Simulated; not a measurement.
# What PBEsol and HSE06 cost for Ta7InO20

The system is a supercell of composition Ta7InO20 with a charge of −2 per cell. A run at the HSE06 level (28 atoms, 1×1×1 shifted k mesh) finished in 15 s, on 8 threads of an Intel Xeon 6975P-C (Granite Rapids), building on an earlier run.

Cell: 28 atoms, edges of 12.505, 6.727 and 13.272 Å, angles of 68.6°, 30.1° and 81.3°, 17.42 Å³ per atom. Single points with forces, run with an electronic-structure code. Settings: a 1×1×1 shifted k mesh; no spin polarisation.

| Method | Basis | Gap (eV) | Largest force (eV/Å) | Wall time | Hardware | Notes |
| --- | --- | --- | --- | --- | --- | --- |
| PBEsol | PAW (an earlier set), 550 eV | 3.72 | 0.022 | 2.0 s | 1 × NVIDIA H100 + 2 threads, AMD EPYC 7R13 (Zen 3) |  |
| r²SCAN | PAW (an earlier set), 500 eV | 4.21 | 0.182 | 2.7 s | 1 × NVIDIA H100 + 2 threads, AMD EPYC 7R13 (Zen 3) |  |
| HSE06 | PAW (an earlier set), 420 eV | 5.29 | 0.405 | 15 s | 8 threads, Intel Xeon 6975P-C (Granite Rapids) | started from an earlier run; also populations and analysis of states |
| HSE06 | PAW (an earlier set), 420 eV | 5.29 | 0.405 | 7.0 s | 1 × NVIDIA H100 + 2 threads, AMD EPYC 7R13 (Zen 3) | started from an earlier run; also populations and analysis of states |

No ratio to PBEsol is drawn for r²SCAN, HSE06 (CPU) or HSE06 (GPU), since the runs differ in hardware or settings.

The HSE06 (CPU) run was launched with `dft run input.yaml --threads 8 --pin off --max-ram 19783MiB --backend cpu --events-out ev --progress --plain --runs-dir out`.

Each time is the wall time of a single run on a host shared with other jobs, which makes it rough. Other jobs may have used the GPU too. The program was a development build of December 2026, and later builds may differ in speed. Gaps lie between the cell's highest filled and lowest empty level on the k mesh. The 1×1×1 mesh is coarse, and a denser one would cost more. The results hold for the settings shown, and need not be converged.
